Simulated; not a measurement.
# LiB2H3Cl at 2 levels of theory: results, times and hardware

LiB2H3Cl has 7 atoms, and is taken here with a charge of +1 and with spin multiplicity 1. A run at the PBE0-D4/def2-TZVP level (131 basis functions) took 3.1 s, on 1 thread of an Arm Neoverse V2. Every run below took under ten seconds.

Neighbour distances: B–Cl 1.75 Å, B–B 1.65 Å, B–H 1.20 Å. No bond of normal length joins B2H3Cl and Li, which come within 4.11 Å. Single point with forces, run with an electronic-structure code. Settings: def2-TZVP (131 functions). PBE0-D4 took 3.1 s on 1 thread of an Arm Neoverse V2. Result: energy −518.75703 hartree.

Another geometry was used too. Neighbour distances: B–Cl 1.77 Å, B–B 1.69 Å, B–H 1.19 Å. No bond of normal length joins B2H3Cl and Li, which come within 3.69 Å. Single point with forces, computed with an electronic-structure code. Settings: def2-TZVP (131 functions). HF took 1.6 s on 1 thread of an Arm Neoverse V2. Result: energy −517.87213 hartree.

The PBE0-D4 run was launched with `dft run input.yaml --threads 1 --pin off --max-ram 2560MiB --backend cpu --events-out ev --progress --plain --runs-dir out`.

Times are wall-clock times, each measured once on a shared host, where other jobs can slow it. The program was a development build of December 2026, and later builds may differ in speed. Unless noted, its times include a search for a lower state from other starts. Results belong to these settings; their convergence is not shown here.
